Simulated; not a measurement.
# Timings for Rb3N5H12: PBE and r²SCAN

The system is a periodic cell of composition Rb3N5H12. A run at the r²SCAN level (40 atoms, 4×4×4 k mesh) took 2.1 min, on 1 thread of an Arm Neoverse V1. Every run below took under five minutes.

Cell: 40 atoms, space group I2_13, edges of 8.603 Å, angles of 109.5°, 12.25 Å³ per atom. Single points with forces and stress, run with an electronic-structure code. Settings: a 4×4×4 k mesh; no spin polarisation. Each run used 1 thread of an Arm Neoverse V1.
- PBE (plane waves to 420 eV with PAW): 38 s; gap 2.23 eV, pressure 1.6 GPa, largest force 0.269 eV/Å
- r²SCAN (plane waves to 500 eV with PAW; also populations and field gradients): 2.1 min; gap 2.62 eV, pressure −0.2 GPa, largest force 0.112 eV/Å

No ratio is drawn from the two times, since the runs differ in settings.

The r²SCAN run was launched with `dft run input.yaml --threads 1 --pin off --max-ram 2560MiB --backend cpu --events-out ev --progress --plain --runs-dir out`.

Each time is the wall time of a single run on a host shared with other jobs, which makes it rough. The program was a development build of December 2026, and later builds may differ in speed. Gaps are read on the k mesh, which can miss the band edges. The results hold for the settings shown, and need not be converged.
